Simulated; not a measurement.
# Timings for CaSi47O95: PBE, HSE06 and more

The system is a supercell of composition CaSi47O95. A run at the HSE06 level (143 atoms, 1×1×1 k mesh) needed 41 s, on one NVIDIA H100 GPU and 4 threads of an AMD EPYC 7R13 (Zen 3), building on an earlier run. Every run below took under a minute.

Cell: 143 atoms, edges of 11.362, 14.372 and 14.189 Å, angles of 90°, 90° and 108.4°, 15.37 Å³ per atom. Single points with forces, run with an electronic-structure code. Settings: a 1×1×1 k mesh; no spin polarisation. Each run used one NVIDIA H100 GPU and 4 threads of an AMD EPYC 7R13 (Zen 3).
- PBE (plane waves to 420 eV with PAW (an earlier set); started from an earlier run): 5.6 s; gap 2.85 eV, largest force 0.031 eV/Å
- r²SCAN (plane waves to 500 eV with PAW (an earlier set)): 14 s; gap 3.50 eV, largest force 0.605 eV/Å
- HSE06 (plane waves to 420 eV with PAW (an earlier set); started from an earlier run; also populations and analysis of states): 41 s; gap 4.58 eV, largest force 0.774 eV/Å

No ratio to PBE is drawn for r²SCAN or HSE06, since the runs differ in settings. From PBE to HSE06 the gap goes from 2.85 to 4.58 eV.

Times are wall-clock times, each measured once on a host shared with other jobs, which makes it rough. Other jobs may have used the GPU too. The program was a development build of December 2026, and later builds may differ in speed. Gaps lie between the cell's highest filled and lowest empty level on the k mesh. The results hold for the settings shown, and need not be converged.
